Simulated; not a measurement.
# Timings for C4H10SSi2: HF and r²SCAN

C4H10SSi2 (SMILES C#CC([SiH3])CS[SiH3]) has 17 atoms, and is taken here as neutral and with spin multiplicity 1. A run at the r²SCAN-D4/def2-SVP level (160 basis functions) took 4.8 s, on 4 threads of an Arm Neoverse N1. Every run below took under ten seconds.

Neighbour distances include: Si–S 2.14 Å, C–S 1.84 Å, Si–C 1.92 Å, C–C 1.20 to 1.52 Å. Single points, run with an electronic-structure code. Each run used 4 threads of an Arm Neoverse N1.
- r²SCAN-D4 (def2-SVP, 160 functions; no search from other starts): 4.8 s; energy −1134.94929 hartree
- HF (STO-3G, 57 functions): 0.42 s; energy −1119.77076 hartree

No ratio is drawn from the two times, since the runs differ in settings.

The r²SCAN-D4/def2-SVP run was launched with `dft run input.yaml --threads 4 --pin off --max-ram 7830MiB --events-out events.jsonl --progress --plain --runs-dir runs`.

Times are wall-clock times, each measured once on a shared host, where other jobs can slow it. The program was a development build of December 2026, and later builds may differ in speed. Unless noted, its times include a search for a lower state from other starts. The results hold for the settings shown, and need not be converged.
